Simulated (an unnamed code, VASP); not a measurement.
# Timings for Sn6O4: r²SCAN

The system is a slab of composition Sn6O4. A relaxation of the atoms at the r²SCAN level (10 atoms, 9×9×1 k mesh) took 14 min in the unnamed code, on 1 thread of an AMD EPYC 7R43 (Zen 3).

Cell: 10 atoms, edges of 3.868, 3.868 and 27.884 Å, angles of 90°. Single point with forces and stress, run with VASP 6.6.1. Settings: plane waves to 520 eV with PAW (O, Sn_d); a 9×9×1 k mesh; no spin polarisation; PBE. Result: no gap, largest force 0.079 eV/Å.

Another structure of this composition, at the start: 10 atoms, edges of 3.808, 3.808 and 27.508 Å, angles of 90°. Relaxation of the atoms, computed with the unnamed code. Further output: fields on a grid. Settings: plane waves to 500 eV with PAW; a 9×9×1 k mesh; no spin polarisation. r²SCAN took 14 min on 1 thread of an AMD EPYC 7R43 (Zen 3). Result: no gap.

The r²SCAN run was launched with `dft run input.yaml --threads 1 --pin off --max-ram 2560MiB --backend cpu --events-out ev --progress --plain --runs-dir out`.

Times are wall-clock times, each measured once on a host shared with other jobs, which makes it rough. The unnamed code was a development build of December 2026, and later builds may differ in speed. The results hold for the settings shown, and need not be converged.
